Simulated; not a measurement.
# Timings for CrO3Br: PBE, RPA@PBE and more

CrO3Br has 5 atoms, and is taken here with a charge of −1 and with spin multiplicity 1. A run at the RPA@PBE/def2-TZVPD level (225 basis functions) needed 4.9 s, on 4 threads of an AMD EPYC 7B13 (Zen 3), building on an earlier run. Every run below took under a minute.

Neighbour distances: Cr–Br 2.41 Å, Cr–O 1.60 Å. Single points, computed with an electronic-structure code. Settings: no search from other starts. Hardware for each run: 4 threads of an AMD EPYC 7B13 (Zen 3).

| Method | Basis | Energy (hartree) | Correlation energy (hartree) | HOMO–LUMO gap (eV) | Wall time | Notes |
| --- | --- | --- | --- | --- | --- | --- |
| BLYP-D4 | def2-TZVPD (225 functions) | −3844.74362 | – | 2.93 | 2.6 s | started from an earlier run |
| PBE-D4 | def2-TZVPD (225 functions) | −3843.84299 | – | 2.95 | 2.1 s | started from an earlier run |
| B97M-V | def2-TZVPD (225 functions) | −3843.83595 | – | 3.35 | 7.0 s | started from an earlier run |
| r²SCAN-D4 | def2-TZVPD (225 functions) | −3844.50361 | – | 3.24 | 4.4 s | started from an earlier run; also forces |
| HF | 6-31G (81 functions) | −3839.61259 | – | 11.72 | 0.80 s |  |
| PBE0-D4 | def2-TZVPD (225 functions) | −3843.82899 | – | 5.35 | 3.9 s | started from an earlier run |
| r²SCANh-D4 | def2-TZVPD (225 functions) | −3844.43512 | – | 4.16 | 5.5 s | started from an earlier run |
| ωB97M-V | def2-TZVPD (225 functions) | −3844.29050 | – | 9.42 | 11 s | started from an earlier run |
| PBE-QIDH | def2-TZVPD (225 functions) | −3843.39487 | – | – | 6.5 s | 17 frozen orbitals; started from an earlier run |
| MP2 | def2-TZVPD (225 functions) | −3842.18564 | −1.92662 | – | 14 s | 17 frozen orbitals; started from an earlier run |
| RPA@PBE | def2-TZVPD (225 functions) | −3842.56859 | −2.42556 | – | 4.9 s | 17 frozen orbitals; started from an earlier run |

No ratio to PBE-D4/def2-TZVPD is drawn for the higher levels, because of different settings or a start from an earlier run.

The RPA@PBE/def2-TZVPD run was launched with `dft run in.yaml --threads 4 --pin off --events-out ev --progress --plain --max-ram 3916MiB`.

Times are wall-clock times, each measured once on a host shared with other jobs, which makes it rough. The program was a development build of December 2026, and later builds may differ in speed. Results belong to these settings; their convergence is not shown here.
